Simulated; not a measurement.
# B3H5Se: results and run times by method

B3H5Se (SMILES BBB[SeH]) has 9 atoms, and is taken here as neutral and with spin multiplicity 3, which need not be its ground state. A run at the revPBE0-D3(BJ)-ATM/pcseg-2 level (203 basis functions) took 35 s, on 2 threads of an Arm Neoverse V1. Every run below took under a minute.

Neighbour distances: B–Se 1.91 Å, B–B 1.62 to 1.65 Å, Se–H 1.47 Å, B–H 1.20 to 1.21 Å. Single point with forces, computed with an electronic-structure code. Settings: 6-31G (64 functions); unrestricted. LC-ωPBE took 5.5 s on 2 threads of an Arm Neoverse V1. Result: energy −2478.09424 hartree, dipole 1.15 D.

Another geometry was used too. Neighbour distances: B–Se 1.84 Å, B–B 1.56 to 1.58 Å, Se–H 1.41 Å, B–H 1.15 to 1.16 Å. The geometry need not be a minimum. Single point with forces, computed with an electronic-structure code. Settings: pcseg-2 (203 functions); unrestricted. revPBE0-D3(BJ)-ATM took 35 s on 2 threads of an Arm Neoverse V1. Result: energy −2478.78605 hartree, dipole 1.26 D.

The revPBE0-D3(BJ)-ATM/pcseg-2 run was launched with `dft run in.yaml --threads 2 --pin off --events-out ev --progress --plain --max-ram 4352MiB`.

Each time is the wall time of a single run on a shared host, where other jobs can slow it. The times of the program are those of a development build of December 2026. Unless noted, its times include a search for a lower state from other starts. Results belong to these settings; their convergence is not shown here.
